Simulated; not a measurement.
# The cost of calculations on Ge4H5

Ge4H5 has 9 atoms, and is taken here with a charge of −1 and with spin multiplicity 1. A run at the PBE0-D4/def2-TZVPD level (261 basis functions) took 9.5 s, on 4 threads of an Arm Neoverse V1. Every run below took under a minute.

Neighbour distances: Ge–Ge 2.44 to 2.45 Å, Ge–H 1.54 to 1.56 Å. Single points, run with an electronic-structure code. Settings: def2-TZVPD (261 functions); no search from other starts. Each run used 4 threads of an Arm Neoverse V1.

| Method | Energy (hartree) | HOMO–LUMO gap (eV) | Wall time | Notes |
| --- | --- | --- | --- | --- |
| PBE-D4 | −8309.83906 | 0.96 | 4.6 s | started from an earlier run |
| CAM-B3LYP-D4 | −8311.55744 | 4.15 | 13 s | started from an earlier run |
| PBE0-D4 | −8310.04750 | 2.29 | 9.5 s |  |

No ratio to PBE-D4 is drawn for CAM-B3LYP-D4 or PBE0-D4, because of different settings or a start from an earlier run. The highest filled level lies above zero in at least one run, where the extra charge is then held only by the finite basis.

The starting geometry is the same as above. Geometry optimisation, run with an electronic-structure code. Settings: def2-SVPD (192 functions); no search from other starts. r²SCAN-D4 took 34 s on 4 threads of an Arm Neoverse V1. Result: energy −8310.04980 hartree, HOMO–LUMO gap 2.62 eV.

The PBE0-D4/def2-TZVPD run was launched with `dft run in.yaml --threads 4 --pin off --events-out ev --progress --plain --max-ram 4787MiB`.

Times are wall-clock times, each measured once on a shared host, where other jobs can slow it. The times of the program are those of a development build of December 2026. The results hold for the settings shown, and need not be converged.
